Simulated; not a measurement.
The cost of calculations on AlBNH2F2

AlBNH2F2 has 7 atoms, and is taken here with a charge of +1 and with spin multiplicity 1. A run at the MP2/def2-TZVPP level (194 basis functions) took 5.7 s, on 1 thread of an Arm Neoverse V2. Every run below took under a minute.

Neighbour distances include: Al–F 1.62 to 1.85 Å, Al–N 1.79 Å, Al–B 2.34 Å, B–F 1.51 Å. Single points, computed with an electronic-structure code. Each run used 1 thread of an Arm Neoverse V2.

Method   Basis                       Energy (hartree)  Correlation energy (hartree)  HOMO–LUMO gap (eV)  Wall time  Notes
PBE0     def2-TZVPD (215 functions)  −522.55845        –                             7.98                13 s       also forces
MP2      def2-TZVPP (194 functions)  −522.02343        −0.85310                      –                   5.7 s      9 frozen orbitals
CCSD(T)  def2-SVP (84 functions)     −521.43109        −0.69703                      –                   6.3 s      9 frozen orbitals

No ratio to PBE0/def2-TZVPD is drawn for MP2/def2-TZVPP or CCSD(T)/def2-SVP, since the runs differ in settings.

Another geometry was used too. Neighbour distances include: Al–F 1.61 to 1.80 Å, Al–N 1.83 Å, Al–B 2.31 Å, B–F 1.48 Å. Single point, computed with an electronic-structure code. Settings: def2-SVP (84 functions); no search from other starts. r²SCAN-D4 took 2.5 s on 1 thread of an Arm Neoverse V2. Result: energy −522.37691 hartree, HOMO–LUMO gap 6.32 eV.

The MP2/def2-TZVPP run was launched with:
    dft run input.yaml --threads 1 --pin off --max-ram 2610MiB --events-out events.jsonl --progress --plain --runs-dir runs

Each time is the wall time of a single run on a shared host, where other jobs can slow it. The program was a development build of December 2026, and later builds may differ in speed. Unless noted, its times include a search for a lower state from other starts. The results hold for the settings shown, and need not be converged.
